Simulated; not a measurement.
Timings for C6H9Br3MoN3: PBE, RPA@PBE and more

C6H9Br3MoN3 has 22 atoms, and is taken here as neutral and with spin multiplicity 4, which need not be its ground state. A run at the RPA@PBE/def2-TZVP level (517 basis functions) needed 7.0 s, on one NVIDIA H100 GPU and 2 threads of an AMD EPYC 7R13 (Zen 3), building on an earlier run. Every run below took under ten seconds.

Neighbour distances include: Mo–Br 2.53 Å, Mo–N 2.10 Å, C–N 1.17 Å, C–C 1.45 Å. Single points, computed with an electronic-structure code. Settings: def2-TZVP (517 functions); unrestricted; no search from other starts; core potential; started from an earlier run. Each run used one NVIDIA H100 GPU and 2 threads of an AMD EPYC 7R13 (Zen 3).

Method     Energy (hartree)  Correlation energy (hartree)  Dipole (D)  Wall time  Notes
PBE-D4     −8187.71304       –                             14.23       5.5 s      density fitting; also forces
r²SCAN-D4  −8189.09248       –                             –           5.5 s      density fitting
PBE0-D4    −8187.94851       –                             –           4.3 s      density fitting
MP2        −8183.67908       −2.73090                      –           6.5 s      36 frozen orbitals
RPA@PBE    −8184.95280       −4.24454                      –           7.0 s      36 frozen orbitals

No ratio to PBE-D4 is drawn for the higher levels, since the runs differ in settings. ⟨S²⟩ of the unrestricted determinant reaches 4.00, against 3.75 for a pure spin state.

The RPA@PBE run was launched with:
    dft run in.yaml --threads 2 --pin off --events-out ev --progress --plain --max-ram 22528MiB --backend cuda --devices 0, --max-vram 18GiB

Each time is the wall time of a single run on a shared host, where other jobs can slow it. Other jobs may have used the GPU too. The program was a development build of December 2026, and later builds may differ in speed. The results hold for the settings shown, and need not be converged.
